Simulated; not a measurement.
Nb2H3: results and run times by method

The system is a crystal of composition Nb2H3. A run at the r²SCAN level (10 atoms, 6×10×10 k mesh) took 3.9 min, on 1 thread of an Intel Xeon 6975P-C (Granite Rapids). Every run below took under five minutes.

Cell: 10 atoms, space group Ama2, edges of 7.094, 3.536 and 3.536 Å, angles of 89.9°, 90° and 90°, 8.87 Å³ per atom. Single points with forces, stress, bands on a path, DOS, Bader charges and populations, run with an electronic-structure code. Settings: a 6×10×10 k mesh; no spin polarisation. Hardware for each run: 1 thread of an Intel Xeon 6975P-C (Granite Rapids).

Method  Basis        Gap (eV)  Pressure (GPa)  Largest force (eV/Å)  Wall time  Notes
LDA     PAW, 420 eV  none      −8.3            0.054                 2.1 min    also fields on a grid
PBE     PAW, 420 eV  none      0.0             0.002                 2.2 min
r²SCAN  PAW, 500 eV  none      −1.4            0.025                 3.9 min    also fields on a grid

No ratio to PBE is drawn for r²SCAN, since the runs differ in settings.

The r²SCAN run was launched with:
    dft run input.yaml --threads 1 --pin off --max-ram 2560MiB --backend cpu --events-out ev --progress --plain --runs-dir out

Each time is the wall time of a single run on a shared host, where other jobs can slow it. The program was a development build of December 2026, and later builds may differ in speed. The results hold for the settings shown, and need not be converged.
